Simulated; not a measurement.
Timings for BSiNH5: PBE, CCSD(T) and more

BSiNH5 has 8 atoms, and is taken here with a charge of +1 and with spin multiplicity 1. A run at the CCSD(T)/def2-TZVPP level (174 basis functions) needed 20 s, on 2 threads of an Arm Neoverse V2. Every run below took under a minute.

Neighbour distances include: Si–N 1.86 Å, B–N 1.30 Å, Si–H 1.47 to 1.48 Å, N–H 1.02 Å. Single points, run with an electronic-structure code. Settings: def2-TZVPP (174 functions). Each run used 2 threads of an Arm Neoverse V2.

Method     Energy (hartree)  Correlation energy (hartree)  HOMO–LUMO gap (eV)  Wall time  Notes
PBE-D4     −371.60509        –                             –                   1.6 s
r²SCAN-D4  −371.79416        –                             –                   2.9 s
B3LYP-D4   −371.91313        –                             –                   2.3 s
PBE0-D4    −371.64673        –                             7.03                2.2 s
ωB97M-V    −371.81143        –                             –                   7.0 s
CCSD(T)    −371.24918        −0.45533                      –                   20 s       7 frozen orbitals

At the same numerical settings on the same kind of machine, r²SCAN-D4 took about 1.8 times as long as PBE-D4, ωB97M-V about 4.5 times and CCSD(T) about 13 times.

The CCSD(T) run was launched with:
    dft run in.yaml --threads 2 --pin off --events-out ev --progress --plain --max-ram 4352MiB

Times are wall-clock times, each measured once on a host shared with other jobs, which makes it rough. The times of the program are those of a development build of December 2026. Unless noted, its times include a search for a lower state from other starts. Results belong to these settings; their convergence is not shown here.
